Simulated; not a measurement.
# C3H4ClFNa: results and run times by method

C3H4ClFNa has 10 atoms, and is taken here with a charge of +1 and with spin multiplicity 1. A run at the r²SCAN-D4/def2-SVP level (109 basis functions) finished in 2.7 s, on 2 threads of an Arm Neoverse V1.

Neighbour distances include: Na–Cl 2.61 Å, C–Cl 1.79 Å, Na–C 2.91 Å, C–F 1.33 Å. Single points, run with an electronic-structure code. Hardware for each run: 2 threads of an Arm Neoverse V1.
- r²SCAN-D4 (def2-SVP, 109 functions; no search from other starts): 2.7 s; energy −838.31593 hartree
- HF (STO-3G, 42 functions): 0.20 s; energy −826.93323 hartree

No cost ratio is given, since the runs differ in settings.

The r²SCAN-D4/def2-SVP run was launched with `dft run input.yaml --threads 2 --pin off --max-ram 4350MiB --events-out events.jsonl --progress --plain --runs-dir runs`.

Each time is the wall time of a single run on a host shared with other jobs, which makes it rough. The times of the program are those of a development build of December 2026. Unless noted, its times include a search for a lower state from other starts. Results belong to these settings; their convergence is not shown here.
